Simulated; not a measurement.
# Timings for Sr4O4: PBE, PBE0 and more

Sr4O4 has 8 atoms, and is taken here as neutral and with spin multiplicity 3, which need not be its ground state. A run at the PBE0-D4/def2-TZVP level (256 basis functions) took 54 s, on 4 threads of an Arm Neoverse V1. Every run below took under a minute.

Neighbour distances: Sr–Sr 3.01 to 4.10 Å, Sr–O 2.19 to 2.41 Å. Single points, run with an electronic-structure code. Settings: def2-TZVP (256 functions); unrestricted; no search from other starts; core potential. Hardware for each run: 4 threads of an Arm Neoverse V1.
- PBE-D4 (started from an earlier run): 17 s; energy −423.85585 hartree
- r²SCAN-D4 (started from an earlier run): 35 s; energy −424.05896 hartree
- PBE0-D4: 54 s; energy −423.77170 hartree

No ratio to PBE-D4 is drawn for r²SCAN-D4 or PBE0-D4, because of different settings or a start from an earlier run.

The PBE0-D4 run was launched with `dft run in.yaml --threads 4 --pin off --events-out ev --progress --plain --max-ram 4787MiB`.

Each time is the wall time of a single run on a host shared with other jobs, which makes it rough. The times of the program are those of a development build of December 2026. Results belong to these settings; their convergence is not shown here.
